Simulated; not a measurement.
# What HF and r²SCAN cost for C6H6BN

C6H6BN (SMILES CC1=C(C#N)C=CB1) has 14 atoms, and is taken here as neutral and with spin multiplicity 1. A run at the r²SCAN-D4/def2-SVP level (142 basis functions) needed 12 s, on 2 threads of an Intel Xeon at 2.5 GHz (Skylake/Cascade Lake). Every run below took under a minute.

Neighbour distances include: C–N 1.15 Å, C–C 1.34 to 1.49 Å, B–C 1.56 to 1.59 Å, C–H 1.08 to 1.09 Å. Single points, run with an electronic-structure code. Hardware for each run: 2 threads of an Intel Xeon at 2.5 GHz (Skylake/Cascade Lake).

| Method | Basis | Energy (hartree) | HOMO–LUMO gap (eV) | Wall time | Notes |
| --- | --- | --- | --- | --- | --- |
| r²SCAN-D4 | def2-SVP (142 functions) | −311.35509 | 1.72 | 12 s | no search from other starts |
| HF | STO-3G (46 functions) | −305.95583 | – | 2.7 s |  |

No ratio is drawn from the two times, since the runs differ in settings. A busy host probably lengthened the run of HF/STO-3G.

The r²SCAN-D4/def2-SVP run was launched with `dft run input.yaml --threads 2 --pin off --max-ram 5220MiB --events-out events.jsonl --progress --plain --runs-dir runs`.

Times are wall-clock times, each measured once on a shared host, where other jobs can slow it. The program was a development build of December 2026, and later builds may differ in speed. Unless noted, its times include a search for a lower state from other starts. Results belong to these settings; their convergence is not shown here.
